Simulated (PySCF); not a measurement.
Timings for C6H10O: KT3, PBE0 and more

C6H10O (SMILES C=CC(=O)C(C)C) has 17 atoms, and is taken here as neutral and with spin multiplicity 1. An NMR calculation at the PBE0/pcSseg-2 level (392 basis functions) took 42 s in PySCF, on 2 threads of an Intel Xeon 6975P-C (Granite Rapids).

Neighbour distances: C–O 1.21 Å, C–C 1.33 to 1.53 Å, C–H 1.08 to 1.10 Å. NMR calculations, run with PySCF 2.14.0 (with in-house routines). Settings: pcSseg-2 (392 functions); density fitting. Hardware for each run: 2 threads of an Intel Xeon 6975P-C (Granite Rapids).

Method   Mean C shielding (ppm)  Mean H shielding (ppm)  HOMO–LUMO gap (eV)  Wall time  Notes
KT3      92.5                    28.80                   3.21                59 s
B97-2    89.7                    28.75                   5.22                46 s
PBE0     88.7                    28.62                   5.56                42 s       also field gradients
ωB97X-D  88.2                    28.73                   9.30                56 s

On like hardware and at like settings, ωB97X-D took about as long as KT3. No ratio to KT3 is drawn for PBE0, since the runs differ in settings.

Each time is the wall time of a single run on a shared host, where other jobs can slow it. Results belong to these settings; their convergence is not shown here.
